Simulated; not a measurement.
# What HF and r²SCAN cost for CH4AlF2Si

CH4AlF2Si (SMILES [CH2][SiH+][AlH-]([F])[F]) has 9 atoms, and is taken here as neutral and with spin multiplicity 2. A run at the r²SCAN-D4/def2-SVP level (98 basis functions) needed 3.3 s, on 2 threads of an Intel Xeon Platinum 8259CL (Cascade Lake). Every run below took under ten seconds.

Neighbour distances include: Al–Si 2.51 Å, Al–F 1.66 Å, Si–C 1.80 Å, Si–H 1.48 Å. Single points, run with an electronic-structure code. Settings: unrestricted. Each one ran with 2 threads of an Intel Xeon Platinum 8259CL (Cascade Lake).

| Method | Basis | Energy (hartree) | Wall time | Notes |
| --- | --- | --- | --- | --- |
| r²SCAN-D4 | def2-SVP (98 functions) | −771.63948 | 3.3 s | no search from other starts |
| HF | STO-3G (37 functions) | −760.39383 | 0.38 s |  |

No cost ratio is given, since the runs differ in settings.

The r²SCAN-D4/def2-SVP run was launched with `dft run input.yaml --threads 2 --pin off --max-ram 4350MiB --events-out events.jsonl --progress --plain --runs-dir runs`.

Times are wall-clock times, each measured once on a shared host, where other jobs can slow it. The times of the program are those of a development build of December 2026. Unless noted, its times include a search for a lower state from other starts. Results belong to these settings; their convergence is not shown here.
